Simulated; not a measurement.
# Timings for InSn9H16: PBE, PBE0 and more

InSn9H16 has 26 atoms, and is taken here with a charge of −1 and with spin multiplicity 3, which need not be its ground state. A run at the PBE0-D4/def2-TZVP level (596 basis functions) took 16 s, on one NVIDIA H100 GPU and 2 threads of an AMD EPYC 7R13 (Zen 3). Every run below took under a minute.

Neighbour distances: Sn–Sn 2.82 to 2.83 Å, In–Sn 2.80 to 2.95 Å, Sn–H 1.74 to 1.75 Å, In–H 1.75 Å. Single points, computed with an electronic-structure code. Settings: def2-TZVP (596 functions); unrestricted; no search from other starts; density fitting; core potential. Each one ran with one NVIDIA H100 GPU and 2 threads of an AMD EPYC 7R13 (Zen 3).

| Method | Energy (hartree) | Wall time | Notes |
| --- | --- | --- | --- |
| PBE-D4 | −2128.61683 | 14 s | started from an earlier run |
| PBE0-D4 | −2128.70653 | 16 s |  |
| r²SCANh-D4 | −2129.31505 | 21 s | started from an earlier run |

No ratio to PBE-D4 is drawn for PBE0-D4 or r²SCANh-D4, because of different settings or a start from an earlier run. The highest filled level lies above zero in at least one run, where the extra charge is then held only by the finite basis.

The PBE0-D4 run was launched with `dft run in.yaml --threads 2 --pin off --events-out ev --progress --plain --max-ram 32768MiB --backend cuda --devices 0, --max-vram 18GiB`.

Times are wall-clock times, each measured once on a shared host, where other jobs can slow it. Other jobs may have used the GPU too. The program was a development build of December 2026, and later builds may differ in speed. The results hold for the settings shown, and need not be converged.
